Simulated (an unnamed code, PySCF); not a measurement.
# Timings for C5H4FN: r²SCAN and more

C5H4FN (SMILES N#CC1(F)C=CC1) has 11 atoms, and is taken here as neutral and with spin multiplicity 1. A TDDFT calculation at the HSE06/aug-pcSseg-1 level (218 basis functions) finished in PySCF.

Neighbour distances: C–F 1.38 Å, C–N 1.14 Å, C–C 1.33 to 1.56 Å, C–H 1.07 to 1.09 Å. Single points, computed with the unnamed code. Each one ran with 2 threads of an Arm Neoverse V1.
- r²SCAN-D4 (def2-SVP, 118 functions; no search from other starts): 2.5 s; energy −346.99014 hartree
- HF (STO-3G, 39 functions): 0.20 s; energy −341.03442 hartree

No ratio is drawn from the two times, since the runs differ in settings.

Neighbour distances: C–F 1.38 Å, C–N 1.14 Å, C–C 1.33 to 1.56 Å, C–H 1.07 to 1.09 Å. TDDFT calculation with polarisability, computed with PySCF 2.14.0 (with in-house routines). Settings: aug-pcSseg-1 (218 functions); density fitting; HSE06 (1 singlet and 2 triplets; Tamm–Dancoff). Result: lowest singlet excitation 6.62 eV, HOMO–LUMO gap 6.58 eV.

The r²SCAN-D4/def2-SVP run was launched with `dft run input.yaml --threads 2 --pin off --max-ram 4350MiB --events-out events.jsonl --progress --plain --runs-dir runs`.

Times are wall-clock times, each measured once on a shared host, where other jobs can slow it. The unnamed code was a development build of December 2026, and later builds may differ in speed. Unless noted, its times include a search for a lower state from other starts. Results belong to these settings; their convergence is not shown here.
